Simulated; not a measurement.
The cost of calculations on C2H5O

C2H5O has 8 atoms, and is taken here with a charge of +1 and with spin multiplicity 3, which need not be its ground state. A run at the MP2/def2-QZVPP level (318 basis functions) finished in 27 s, on 4 threads of an Intel Xeon at 2.5 GHz (Skylake/Cascade Lake). Every run below took under five minutes.

Neighbour distances: C–O 1.30 Å, C–C 1.59 Å, O–H 0.98 Å, C–H 1.09 to 1.12 Å. Single points, computed with an electronic-structure code. Settings: unrestricted. Each run used 4 threads of an Intel Xeon at 2.5 GHz (Skylake/Cascade Lake).

Method     Basis                       Energy (hartree)  Correlation energy (hartree)  Wall time  Notes
LDA        def2-TZVPP                  −152.75520        –                             1.6 s
PBE-D4     def2-TZVPP                  −153.87089        –                             2.5 s
r²SCAN-D4  def2-TZVPP                  −153.97281        –                             4.8 s
B3LYP-D4   def2-TZVPP                  −154.06066        –                             3.6 s
PBE0-D4    def2-SVP (67 functions)     −153.69783        –                             1.4 s
ωB97M-V    def2-TZVPP                  −153.97286        –                             7.9 s
B2PLYP     def2-TZVPP                  −153.92098        –                             5.5 s      3 frozen orbitals
MP2        def2-QZVPP (318 functions)  −153.72201        −0.56545                      27 s       3 frozen orbitals
CCSD(T)    def2-TZVPP                  −153.73491        −0.58561                      67 s       3 frozen orbitals

No ratio to PBE-D4/def2-TZVPP is drawn for the higher levels, because of different settings or searches for a lower state.

The MP2/def2-QZVPP run was launched with:
    dft run input.yaml --threads 4 --pin off --max-ram 10240MiB --backend cpu --events-out ev --progress --plain --runs-dir out

Times are wall-clock times, each measured once on a host shared with other jobs, which makes it rough. The program was a development build of December 2026, and later builds may differ in speed. Unless noted, its times include a search for a lower state from other starts. Results belong to these settings; their convergence is not shown here.
